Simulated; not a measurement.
How long does CCSD(T) take for CH6O3SeZr?

CH6O3SeZr (SMILES C[Se][Zr]([OH])([OH])[OH]) has 12 atoms, and is taken here as neutral and with spin multiplicity 1. A run at the CCSD(T)/def2-TZVPP level (312 basis functions) finished in 19 s, on one NVIDIA H100 GPU and 2 threads of an AMD EPYC 7R13 (Zen 3).

Neighbour distances include: Zr–Se 2.60 Å, Zr–O 1.91 to 1.92 Å, C–Se 1.97 Å, O–H 0.95 Å. Single points, computed with an electronic-structure code. Settings: core potential. Each one ran with one NVIDIA H100 GPU and 2 threads of an AMD EPYC 7R13 (Zen 3).

Method      Basis                       Energy (hartree)  Correlation energy (hartree)  HOMO–LUMO gap (eV)  Dipole (D)  Wall time  Notes
LDA         def2-TZVPP (312 functions)  −2710.84784       –                             3.47                –           8.5 s
BLYP-D4     def2-TZVPP (312 functions)  −2716.34822       –                             3.51                –           5.5 s
B97M-V      def2-TZVPP (312 functions)  −2715.87519       –                             4.03                –           9.5 s
r²SCAN-D4   def2-TZVPP (312 functions)  −2716.25799       –                             3.99                3.23        8.0 s      also forces
HSE06-D4    def2-TZVPP (312 functions)  −2715.78188       –                             4.74                –           5.5 s
PBE0-D4     def2-TZVPP (312 functions)  −2715.79306       –                             5.50                –           7.0 s
r²SCAN0-D4  def2-TZVPP (312 functions)  −2716.16877       –                             5.79                –           5.5 s
PBE-QIDH    def2-TZVPP (312 functions)  −2715.37777       –                             –                   –           13 s       13 frozen orbitals
MP2         def2-QZVPP (578 functions)  −2714.72357       −1.95738                      –                   –           12 s       13 frozen orbitals
RPA@PBE     def2-TZVPP (312 functions)  −2714.93201       −2.32756                      –                   –           14 s       13 frozen orbitals
CCSD(T)     def2-TZVPP (312 functions)  −2714.30802       −1.60599                      –                   –           19 s       13 frozen orbitals

No ratio to LDA/def2-TZVPP is drawn for the higher levels, because of different settings or a GPU on a shared host.

The CCSD(T)/def2-TZVPP run was launched with:
    dft run in.yaml --threads 2 --pin off --events-out ev --progress --plain --max-ram 32768MiB --backend cuda --devices 0, --max-vram 18GiB

Each time is the wall time of a single run on a host shared with other jobs, which makes it rough. Other jobs may have used the GPU too. The program was a development build of December 2026, and later builds may differ in speed. Unless noted, its times include a search for a lower state from other starts. Results belong to these settings; their convergence is not shown here.
